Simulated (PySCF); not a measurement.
C4H5F5: results and run times by method

C4H5F5 (SMILES FC(F)CCC(F)(F)F) has 14 atoms, and is taken here as neutral and with spin multiplicity 1. An NMR calculation at the PBE0/pcSseg-1 level (178 basis functions) needed 20 s in PySCF, on 1 thread of an Arm Neoverse V1.

Neighbour distances: C–F 1.34 to 1.36 Å, C–C 1.52 to 1.53 Å, C–H 1.09 to 1.10 Å. NMR calculations, computed with PySCF 2.14.0 (with in-house routines). Settings: pcSseg-1 (178 functions); density fitting. Each run used 1 thread of an Arm Neoverse V1.

Method  Mean C shielding (ppm)  Mean H shielding (ppm)  HOMO–LUMO gap (eV)  Wall time
KT2     104.6                   28.54                   8.50                30 s
PBE0    106.4                   28.64                   11.01               20 s

On like hardware and at like settings, PBE0 took about 0.67 times as long as KT2. A ratio under one can come from fewer iterations or a quieter host.

Times are wall-clock times, each measured once on a shared host, where other jobs can slow it. Results belong to these settings; their convergence is not shown here.
